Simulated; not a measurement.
# The cost of calculations on C3H8N2

C3H8N2 (SMILES CN=CNC) has 13 atoms, and is taken here as neutral and with spin multiplicity 1. A run at the CCSD(T)/def2-TZVPP level (267 basis functions) finished in 2.0 min, on 4 threads of an Intel Xeon Platinum 8375C (Ice Lake). Every run below took under five minutes.

Neighbour distances: C–N 1.27 to 1.44 Å, N–H 1.00 Å, C–H 1.09 to 1.10 Å. Single points, run with an electronic-structure code. Each run used 4 threads of an Intel Xeon Platinum 8375C (Ice Lake).

| Method | Basis | Energy (hartree) | Correlation energy (hartree) | HOMO–LUMO gap (eV) | Dipole (D) | Wall time | Notes |
| --- | --- | --- | --- | --- | --- | --- | --- |
| LDA | def2-TZVPP (267 functions) | −226.69952 | – | 5.03 | – | 1.7 s |  |
| revPBE-D4 | def2-TZVPP (267 functions) | −228.67142 | – | 5.13 | – | 2.2 s |  |
| B97M-V | def2-TZVPP (267 functions) | −228.69249 | – | 5.68 | – | 8.0 s |  |
| r²SCAN-D4 | def2-TZVPP (267 functions) | −228.57545 | – | 5.55 | 2.25 | 4.7 s | also forces |
| HSE06-D4 | def2-TZVPP (267 functions) | −228.43006 | – | 6.57 | – | 3.2 s |  |
| PBE0-D4 | def2-TZVPP (267 functions) | −228.44349 | – | 7.35 | – | 3.3 s |  |
| r²SCAN0-D4 | def2-TZVPP (267 functions) | −228.54827 | – | 7.65 | – | 4.1 s |  |
| PBE-QIDH | def2-TZVPP (267 functions) | −228.40134 | – | – | – | 6.0 s | 5 frozen orbitals |
| MP2 | def2-QZVPP (525 functions) | −228.22631 | −0.98649 | – | – | 20 s | 5 frozen orbitals |
| RPA@PBE | def2-TZVPP (267 functions) | −228.68381 | −1.50802 | – | – | 8.0 s | 5 frozen orbitals |
| CCSD(T) | def2-TZVPP (267 functions) | −228.23291 | −1.00410 | – | – | 2.0 min | 5 frozen orbitals |

On like hardware and at like settings, PBE-QIDH/def2-TZVPP took about 3.6 times as long as LDA/def2-TZVPP, RPA@PBE/def2-TZVPP about 4.8 times and CCSD(T)/def2-TZVPP about 71 times. No ratio to LDA/def2-TZVPP is drawn for r²SCAN-D4/def2-TZVPP or MP2/def2-QZVPP, since the runs differ in settings.

The CCSD(T)/def2-TZVPP run was launched with `dft run in.yaml --threads 4 --pin off --events-out ev --progress --plain --max-ram 10444MiB`.

Times are wall-clock times, each measured once on a host shared with other jobs, which makes it rough. The times of the program are those of a development build of December 2026. Unless noted, its times include a search for a lower state from other starts. Results belong to these settings; their convergence is not shown here.
